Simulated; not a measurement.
The cost of calculations on C2H7BeS

C2H7BeS has 11 atoms, and is taken here with a charge of +1 and with spin multiplicity 1. A run at the r²SCAN-D4/def2-SVP level (90 basis functions) needed 2.3 s, on 2 threads of an Intel Xeon at 2.5 GHz (Skylake/Cascade Lake). Every run below took under ten seconds.

Neighbour distances include: C–S 1.83 Å, Be–S 2.04 Å, Be–C 1.70 to 2.15 Å, S–H 1.34 Å. Single points, run with an electronic-structure code. Hardware for each run: 2 threads of an Intel Xeon at 2.5 GHz (Skylake/Cascade Lake).

Method     Basis                    Energy (hartree)  Wall time  Notes
r²SCAN-D4  def2-SVP (90 functions)  −492.79821        2.3 s      no search from other starts
HF         STO-3G (31 functions)    −486.32133        0.35 s

No ratio is drawn from the two times, since the runs differ in settings.

The r²SCAN-D4/def2-SVP run was launched with:
    dft run input.yaml --threads 2 --pin off --max-ram 4350MiB --events-out events.jsonl --progress --plain --runs-dir runs

Each time is the wall time of a single run on a shared host, where other jobs can slow it. The program was a development build of December 2026, and later builds may differ in speed. Unless noted, its times include a search for a lower state from other starts. The results hold for the settings shown, and need not be converged.
